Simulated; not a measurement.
How long does MP2 take for CF2SSi?

CF2SSi (SMILES F[Si](F)=C=S) has 5 atoms, and is taken here as neutral and with spin multiplicity 1. A run at the MP2/def2-TZVPP level (177 basis functions) needed 7.2 s, on 1 thread of an Arm Neoverse V1. Every run below took under a minute.

Neighbour distances: Si–F 1.63 Å, C–S 1.54 Å, Si–C 1.93 Å. Single points, computed with an electronic-structure code. Each one ran with 1 thread of an Arm Neoverse V1.

Method   Basis                       Energy (hartree)  Correlation energy (hartree)  HOMO–LUMO gap (eV)  Dipole (D)  Wall time  Notes
PBE0     def2-TZVPD (206 functions)  −925.13779        –                             3.03                3.39        12 s       also forces
MP2      def2-TZVPP (177 functions)  −924.28112        −0.93007                      –                   –           7.2 s      13 frozen orbitals
CCSD(T)  def2-SVP (78 functions)     −923.56135        −0.76460                      –                   –           5.4 s      13 frozen orbitals

No ratio to PBE0/def2-TZVPD is drawn for MP2/def2-TZVPP or CCSD(T)/def2-SVP, since the runs differ in settings.

Another geometry was used too. Neighbour distances: Si–F 1.60 Å, C–S 1.57 Å, Si–C 1.81 Å. Single point, run with an electronic-structure code. Settings: def2-SVP (78 functions); no search from other starts. r²SCAN-D4 took 1.9 s on 1 thread of an Arm Neoverse V1. Result: energy −924.93278 hartree.

The MP2/def2-TZVPP run was launched with:
    dft run input.yaml --threads 1 --pin off --max-ram 2610MiB --events-out events.jsonl --progress --plain --runs-dir runs

Each time is the wall time of a single run on a shared host, where other jobs can slow it. The times of the program are those of a development build of December 2026. Unless noted, its times include a search for a lower state from other starts. The results hold for the settings shown, and need not be converged.
